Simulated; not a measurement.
# Timings for Ti6Ge: PBE and r²SCAN

The system is a crystal of composition Ti6Ge. A run at the r²SCAN level (7 atoms, 8×8×8 k mesh) took 32 s, on 1 thread of an Intel Xeon at 2.7 GHz. Every run below took under a minute.

Cell: 7 atoms, space group Fm-3m, edges of 5.607 Å, angles of 60°, 17.80 Å³ per atom. Single points with forces and stress, run with an electronic-structure code. Settings: no spin polarisation. Each run used 1 thread of an Intel Xeon at 2.7 GHz.
- PBE (plane waves to 420 eV with PAW; 6×6×6 mesh): 9.8 s; no gap, pressure 0.1 GPa
- r²SCAN (plane waves to 500 eV with PAW; 8×8×8 mesh): 32 s; no gap, pressure −0.9 GPa

No ratio is drawn from the two times, since the runs differ in settings.

The r²SCAN run was launched with `dft run input.yaml --threads 1 --pin off --max-ram 2560MiB --backend cpu --events-out ev --progress --plain --runs-dir out`.

Each time is the wall time of a single run on a shared host, where other jobs can slow it. The program was a development build of December 2026, and later builds may differ in speed. The results hold for the settings shown, and need not be converged.
